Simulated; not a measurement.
Timings for C4H12Ge: LDA, CCSD(T) and more

C4H12Ge (SMILES C[C](C)(C)[GeH3]) has 17 atoms, and is taken here as neutral and with spin multiplicity 1. A run at the CCSD(T)/def2-SVP level (148 basis functions) took 33 s, on 8 threads of an AMD EPYC. Every run below took under a minute.

Neighbour distances: Ge–C 1.98 Å, C–C 1.52 Å, Ge–H 1.54 Å, C–H 1.09 to 1.10 Å. Single points, run with an electronic-structure code. Hardware for each run: 8 threads of an AMD EPYC.

Method      Basis                       Energy (hartree)  Correlation energy (hartree)  HOMO–LUMO gap (eV)  Dipole (D)  Wall time  Notes
LDA         def2-TZVPP (340 functions)  −2232.00243       –                             6.25                –           7.5 s
revPBE-D4   def2-TZVPP (340 functions)  −2236.53053       –                             6.50                –           6.5 s
B97M-V      def2-TZVPP (340 functions)  −2236.32718       –                             6.82                –           18 s
r²SCAN-D4   def2-TZVPP (340 functions)  −2236.59596       –                             7.12                0.85        11 s       also forces
HSE06-D4    def2-TZVPP (340 functions)  −2236.24103       –                             7.59                –           25 s
PBE0-D4     def2-TZVPP (340 functions)  −2236.25235       –                             8.35                –           9.6 s
r²SCANh-D4  def2-TZVPP (340 functions)  −2236.58414       –                             7.80                –           27 s
PBE-QIDH    def2-TZVPP (340 functions)  −2235.89868       –                             –                   –           15 s       13 frozen orbitals
MP2         def2-TZVPP (340 functions)  −2234.86078       −0.98659                      –                   –           12 s       13 frozen orbitals
RPA@PBE     def2-TZVPP (340 functions)  −2235.46542       −1.65739                      –                   –           14 s       13 frozen orbitals
CCSD(T)     def2-SVP (148 functions)    −2234.36075       −0.92029                      –                   –           33 s       13 frozen orbitals

On like hardware and at like settings, PBE-QIDH/def2-TZVPP took about 2.3 times as long as revPBE-D4/def2-TZVPP, MP2/def2-TZVPP about 1.8 times and RPA@PBE/def2-TZVPP about 2.2 times. No ratio to revPBE-D4/def2-TZVPP is drawn for some of the others, because of different settings or possibly different loads on the hosts.

The CCSD(T)/def2-SVP run was launched with:
    dft run in.yaml --threads 8 --pin off --events-out ev --progress --plain --max-ram 20889MiB

Each time is the wall time of a single run on a host shared with other jobs, which makes it rough. The program was a development build of December 2026, and later builds may differ in speed. Unless noted, its times include a search for a lower state from other starts. Results belong to these settings; their convergence is not shown here.
